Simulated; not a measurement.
# What PBE and CCSD(T) cost for Ta2Cl10

Ta2Cl10 has 12 atoms, and is taken here as neutral and with spin multiplicity 1. A run at the CCSD(T)/def2-TZVP level (398 basis functions) took 53 s, on one NVIDIA H100 GPU and 4 threads of an AMD EPYC 7R13 (Zen 3).

Neighbour distances: Ta–Ta 4.02 Å, Ta–Cl 2.27 to 2.58 Å. Single points, computed with an electronic-structure code. Settings: core potential. Each run used one NVIDIA H100 GPU and 4 threads of an AMD EPYC 7R13 (Zen 3).

| Method | Basis | Energy (hartree) | Wall time | Notes |
| --- | --- | --- | --- | --- |
| LDA | def2-TZVPP | −4701.83253 | 2.5 s | also forces |
| PBE-D4 | def2-TZVPP | −4715.06954 | 2.7 s | also forces |
| B97M-V | def2-TZVPP | −4715.68567 | 4.5 s | also forces |
| r²SCAN-D4 | def2-TZVPP | −4716.63581 | 3.2 s | also forces |
| B3LYP-D4 | def2-TZVPP | −4717.04733 | 4.9 s | also forces |
| PBE0-D4 | def2-TZVPP | −4715.32722 | 3.3 s | also forces |
| ωB97M-V | def2-TZVPP | −4716.45186 | 5.8 s | also forces |
| PBE-QIDH | def2-TZVPP | −4714.28185 | 4.2 s |  |
| MP2 | def2-TZVPP | −4711.21670 | 2.6 s |  |
| CCSD(T) | def2-TZVP (398 functions) | −4711.29675 | 53 s |  |

No ratio to PBE-D4/def2-TZVPP is drawn for the higher levels, because of different settings or a GPU on a shared host.

Times are wall-clock times, each measured once on a host shared with other jobs, which makes it rough. Other jobs may have used the GPU too. The times of the program are those of a development build of December 2026. Unless noted, its times include a search for a lower state from other starts. The results hold for the settings shown, and need not be converged.
